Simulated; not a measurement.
# C5H7ClO: results and run times by method

C5H7ClO (SMILES OC1C2CC(Cl)C12) has 14 atoms, and is taken here as neutral and with spin multiplicity 1. A run at the r²SCAN-D4/def2-SVP level (137 basis functions) took 2.0 s, on 4 threads of an Arm Neoverse V1. Every run below took under ten seconds.

Neighbour distances include: C–Cl 1.80 Å, C–O 1.38 Å, C–C 1.50 to 1.54 Å, O–H 0.97 Å. Single points, computed with an electronic-structure code. Each one ran with 4 threads of an Arm Neoverse V1.

| Method | Basis | Energy (hartree) | Wall time | Notes |
| --- | --- | --- | --- | --- |
| r²SCAN-D4 | def2-SVP (137 functions) | −729.57798 | 2.0 s | no search from other starts |
| HF | STO-3G (46 functions) | −719.46137 | 0.20 s |  |

No ratio is drawn from the two times, since the runs differ in settings.

The r²SCAN-D4/def2-SVP run was launched with `dft run input.yaml --threads 4 --pin off --max-ram 7830MiB --events-out events.jsonl --progress --plain --runs-dir runs`.

Times are wall-clock times, each measured once on a shared host, where other jobs can slow it. The times of the program are those of a development build of December 2026. Unless noted, its times include a search for a lower state from other starts. Results belong to these settings; their convergence is not shown here.
